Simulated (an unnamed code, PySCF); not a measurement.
# Timings for C3H4FNOSi: CCSD(T) and more

C3H4FNOSi (SMILES Fc1cnc([SiH3])o1) has 11 atoms, and is taken here as neutral and with spin multiplicity 1. A run at the CCSD(T)/def2-SVP level (122 basis functions) finished in 11 s in the unnamed code, on 2 threads of an Intel Xeon 6975P-C (Granite Rapids).

Neighbour distances include: Si–C 1.88 Å, C–F 1.32 Å, C–O 1.34 to 1.36 Å, C–N 1.30 to 1.36 Å. NMR calculations, computed with PySCF 2.14.0 (with in-house routines). Settings: pcSseg-1 (146 functions); density fitting. Each run used 1 thread of an Intel Xeon at 2.8 GHz.

| Method | Mean C shielding (ppm) | Mean H shielding (ppm) | HOMO–LUMO gap (eV) | Notes |
| --- | --- | --- | --- | --- |
| BP86 | 37.2 | 26.59 | 4.59 | continuum solvent, acetonitrile |
| PBE0 | 40.8 | 26.67 | 6.65 |  |

Another geometry was used too. Neighbour distances include: Si–C 1.88 Å, C–F 1.31 Å, C–O 1.34 to 1.39 Å, C–N 1.30 to 1.38 Å. Single points, run with the unnamed code. Each run used 2 threads of an Intel Xeon 6975P-C (Granite Rapids).

| Method | Basis | Energy (hartree) | Correlation energy (hartree) | Wall time | Notes |
| --- | --- | --- | --- | --- | --- |
| MP2 | def2-TZVPP (284 functions) | −634.98463 | −1.26123 | 9.0 s | 11 frozen orbitals |
| CCSD(T) | def2-SVP (122 functions) | −634.29066 | −1.07977 | 11 s | 11 frozen orbitals |

No ratio is drawn from the two times, since the runs differ in settings.

Neighbour distances include: Si–C 1.88 Å, C–F 1.32 Å, C–O 1.34 to 1.36 Å, C–N 1.30 to 1.36 Å. Single point, computed with the unnamed code. Settings: def2-SVP (122 functions); no search from other starts. r²SCAN-D4 took 1.4 s on 2 threads of an Intel Xeon 6975P-C (Granite Rapids). Result: energy −635.44505 hartree, HOMO–LUMO gap 4.92 eV.

The CCSD(T)/def2-SVP run was launched with `dft run input.yaml --threads 2 --pin off --max-ram 5220MiB --events-out events.jsonl --progress --plain --runs-dir runs`.

Times are wall-clock times, each measured once on a shared host, where other jobs can slow it. The times of the unnamed code are those of a development build of December 2026. Unless noted, its times include a search for a lower state from other starts. Results belong to these settings; their convergence is not shown here.
